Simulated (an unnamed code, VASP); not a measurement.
# How long does r²SCAN take for PdBiSe?

The system is a crystal of composition PdBiSe. A run at the r²SCAN level (12 atoms, 6×6×6 k mesh) took 26 min in VASP, with 1 MPI rank on an AMD EPYC (Zen 5).

Starting cell: 12 atoms, space group P2_13, edges of 6.496 Å, angles of 90°, 22.84 Å³ per atom. Relaxations of cell and atoms, run with the unnamed code. Settings: plane waves to 420 eV with PAW; a 6×6×6 k mesh; no spin polarisation.

| Method | Relaxed volume (Å³/atom) | Gap (eV) |
| --- | --- | --- |
| PBE | 23.31 | none |
| PBEsol | 22.08 | none |

Another cell: 12 atoms, space group P2_13, edges of 6.375 Å, angles of 90°, 21.59 Å³ per atom. Single point with forces and stress, run with VASP 6.6.1. Settings: plane waves to 550 eV with PAW (Bi_d, Pd, Se); a 6×6×6 k mesh; no spin polarisation. r²SCAN took 26 min with 1 MPI rank on an AMD EPYC (Zen 5). Result: no gap, pressure 7.3 GPa, largest force 0.735 eV/Å.

The forces show that the atoms are well away from equilibrium. The time of r²SCAN includes a first step with PBE, which took 6.8 min.

Each step of the r²SCAN run was launched with `mpirun -np 1 vasp_std > vasp.out`.

Times are wall-clock times, each measured once on a shared host, where other jobs can slow it. The results hold for the settings shown, and need not be converged.
